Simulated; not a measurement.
# The cost of calculations on Mo18SeS35

The system is a supercell of composition Mo18SeS35 with a charge of −1 per cell. A run at the HSE06 level (54 atoms, 1×1×1 shifted k mesh) finished in 3.5 min, on 8 threads of an AMD EPYC 9R45 (Zen 5), building on an earlier run.

Cell: 54 atoms, edges of 9.367, 9.367 and 12.083 Å, angles of 90°, 90° and 120°, 17.00 Å³ per atom. Single points with forces, run with an electronic-structure code. Settings: a 1×1×1 shifted k mesh; spin-polarised; total moment held. Each one ran with 8 threads of an AMD EPYC 9R45 (Zen 5).

| Method | Basis | Gap (eV) | Largest force (eV/Å) | Net moment (μB) | Wall time | Notes |
| --- | --- | --- | --- | --- | --- | --- |
| PBE | PAW (an earlier set), 550 eV | 0.02 | 0.004 | 1.00 | 12 s |  |
| r²SCAN | PAW (an earlier set), 500 eV | 0.02 | 0.338 | 1.00 | 23 s |  |
| HSE06 | PAW (an earlier set), 420 eV | – | 0.645 | – | 3.5 min | started from an earlier run; also populations, field gradients and analysis of states |

No ratio to PBE is drawn for r²SCAN or HSE06, since the runs differ in settings. At one k point in this cell, the results of HSE06 may be off.

The HSE06 run was launched with `dft run input.yaml --threads 8 --pin off --max-ram 18841MiB --backend cpu --events-out ev --progress --plain --runs-dir out`.

Each time is the wall time of a single run on a host shared with other jobs, which makes it rough. The program was a development build of December 2026, and later builds may differ in speed. With spin, its times can include a search for a lower state. Gaps lie between the cell's highest filled and lowest empty level on the k mesh. The 1×1×1 mesh is coarse, and a denser one would cost more. Results belong to these settings; their convergence is not shown here.
